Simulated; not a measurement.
# The cost of calculations on YH16O8

YH16O8 has 25 atoms, and is taken here with a charge of +3 and with spin multiplicity 1. A geometry optimisation at the PBE0-D4/def2-TZVP level (384 basis functions) needed 2.8 min, on 8 threads of an Intel Xeon at 2.5 GHz (Skylake/Cascade Lake).

Neighbour distances at the start: Y–O 2.40 Å, O–H 0.98 Å. Geometry optimisation, run with an electronic-structure code. Settings: def2-TZVP (384 functions); core potential. PBE0-D4 took 2.8 min on 8 threads of an Intel Xeon at 2.5 GHz (Skylake/Cascade Lake). Result: energy −648.67177 hartree.

Neighbour distances at the start: Y–O 2.37 to 2.38 Å, O–H 0.97 Å. Geometry optimisation, run with an electronic-structure code. Settings: def2-SVP (223 functions); core potential. PBE-D4 took 35 s on 8 threads of an Intel Xeon at 2.5 GHz (Skylake/Cascade Lake). Result: energy −647.93890 hartree.

The PBE0-D4/def2-TZVP run was launched with `dft run input.yaml --threads 8 --pin off --max-ram 22528MiB --backend cpu --events-out ev --progress --plain --runs-dir out`.

Each time is the wall time of a single run on a shared host, where other jobs can slow it. The times of the program are those of a development build of December 2026. Unless noted, its times include a search for a lower state from other starts. The results hold for the settings shown, and need not be converged.
